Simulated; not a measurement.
# Timings for C3H9AlO: RPBE and B2GP-PLYP

C3H9AlO has 14 atoms, and is taken here with a charge of +1 and with spin multiplicity 2. A run at the B2GP-PLYP/cc-pVTZ level (280 basis functions) took 1.8 min, on 4 threads of an Intel Xeon Platinum 8581C (Emerald Rapids). Every run below took under five minutes.

Neighbour distances include: Al–C 2.00 Å, C–O 1.39 to 1.42 Å, C–C 1.52 Å, Al–H 1.59 Å. Single point with forces, run with an electronic-structure code. Settings: cc-pVTZ (280 functions); unrestricted. B2GP-PLYP (9 frozen orbitals) took 1.8 min on 4 threads of an Intel Xeon Platinum 8581C (Emerald Rapids). Result: energy −436.74118 hartree.

Another geometry was used too. Neighbour distances include: Al–C 1.75 Å, C–O 1.21 to 1.30 Å, C–C 1.51 Å, Al–H 1.67 to 1.80 Å. No bond of normal length joins C3H7AlO, H and H, which come within 1.34 Å. The geometry need not be a minimum. Single point, computed with an electronic-structure code. Settings: STO-3G (38 functions); unrestricted; density fitting. RPBE-D3(BJ) took 0.35 s on 4 threads of an Intel Xeon Platinum 8581C (Emerald Rapids). Result: energy −431.41537 hartree.

The B2GP-PLYP/cc-pVTZ run was launched with `dft run in.yaml --threads 4 --pin off --events-out ev --progress --plain --max-ram 10444MiB`.

Times are wall-clock times, each measured once on a shared host, where other jobs can slow it. The program was a development build of December 2026, and later builds may differ in speed. Unless noted, its times include a search for a lower state from other starts. Results belong to these settings; their convergence is not shown here.
